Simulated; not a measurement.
# The cost of calculations on Ga5Al11O24

The system is a periodic cell of composition Ga5Al11O24. A run at the HSE06 level (120 atoms, 1×1×1 k mesh) took 57 s, on one NVIDIA H100 GPU and 4 threads of an AMD EPYC 7R13 (Zen 3).

Cell: 120 atoms, space group P1, edges of 11.966, 8.884 and 11.379 Å, angles of 90°, 104° and 90°, 9.78 Å³ per atom. Single point with forces, populations and analysis of states, computed with an electronic-structure code. Settings: plane waves to 420 eV with PAW; a 1×1×1 k mesh; no spin polarisation. HSE06 took 57 s on one NVIDIA H100 GPU and 4 threads of an AMD EPYC 7R13 (Zen 3). Result: gap 5.52 eV, largest force 0.226 eV/Å.

Starting cell: 120 atoms, space group P1, edges of 11.957, 8.877 and 11.379 Å, angles of 90°, 104° and 90°, 9.77 Å³ per atom. Relaxation of the atoms and part of the cell, run with an electronic-structure code. Further output: populations and fields on a grid. Settings: plane waves to 420 eV with PAW; a 1×1×1 shifted k mesh; no spin polarisation; symmetry off. PBEsol took 14 s on one NVIDIA H100 GPU and 4 threads of an AMD EPYC 7R13 (Zen 3). Result: relaxed volume 9.78 Å³/atom, gap 4.32 eV.

The HSE06 run was launched with `dft run in.yaml --threads 4 --pin off --max-ram 42750MiB --runs-dir r --events-out ev --progress --plain --backend cuda --devices 0, --max-vram 37GiB`.

Times are wall-clock times, each measured once on a host shared with other jobs, which makes it rough. Other jobs may have used the GPU too. The program was a development build of December 2026, and later builds may differ in speed. Gaps are read on the k mesh, which can miss the band edges. The 1×1×1 mesh is coarse, and a denser one would cost more. The results hold for the settings shown, and need not be converged.
